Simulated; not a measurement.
# Na4O3 at 9 levels of theory: results, times and hardware

Na4O3 has 7 atoms, and is taken here with a charge of −1 and with spin multiplicity 2. A run at the CCSD(T)/def2-SVPD level (141 basis functions) needed 5.9 min, on 4 threads of an Arm Neoverse V2, building on an earlier run. Every run below took under ten minutes.

Neighbour distances: Na–Na 2.59 to 4.04 Å, Na–O 2.07 to 2.28 Å, O–O 1.57 Å. Single points, run with an electronic-structure code. Settings: unrestricted; no search from other starts. Hardware for each run: 4 threads of an Arm Neoverse V2.

| Method | Basis | Energy (hartree) | Correlation energy (hartree) | Wall time | Notes |
| --- | --- | --- | --- | --- | --- |
| PBE-D4 | def2-TZVPD (260 functions) | −874.31264 | – | 43 s | started from an earlier run; also forces |
| revPBE-D4 | def2-TZVPD (260 functions) | −874.76915 | – | 36 s | started from an earlier run |
| r²SCAN-D4 | def2-TZVPD (260 functions) | −874.76197 | – | 54 s | started from an earlier run |
| HF | STO-3G (51 functions) | −860.25321 | – | 0.45 s |  |
| PBE0-D4 | def2-TZVPD (260 functions) | −874.32723 | – | 19 s | started from an earlier run |
| r²SCANh-D4 | def2-TZVPD (260 functions) | −874.72433 | – | 34 s | started from an earlier run |
| ωB97X-V | def2-TZVPD (260 functions) | −874.74481 | – | 52 s | started from an earlier run |
| MP2 | def2-TZVPD (260 functions) | −873.53264 | −1.47226 | 21 s | 7 frozen orbitals; started from an earlier run |
| CCSD(T) | def2-SVPD (141 functions) | −872.29744 | −0.72969 | 5.9 min | 7 frozen orbitals; started from an earlier run |

No ratio to PBE-D4/def2-TZVPD is drawn for the higher levels, since the runs differ in settings. The highest filled level lies above zero in at least one run, where the extra charge is then held only by the finite basis. ⟨S²⟩ of the unrestricted determinant reaches 0.96, against 0.75 for a pure spin state.

The CCSD(T)/def2-SVPD run was launched with `dft run in.yaml --threads 4 --pin off --events-out ev --progress --plain --max-ram 4787MiB`.

Each time is the wall time of a single run on a shared host, where other jobs can slow it. The times of the program are those of a development build of December 2026. The results hold for the settings shown, and need not be converged.
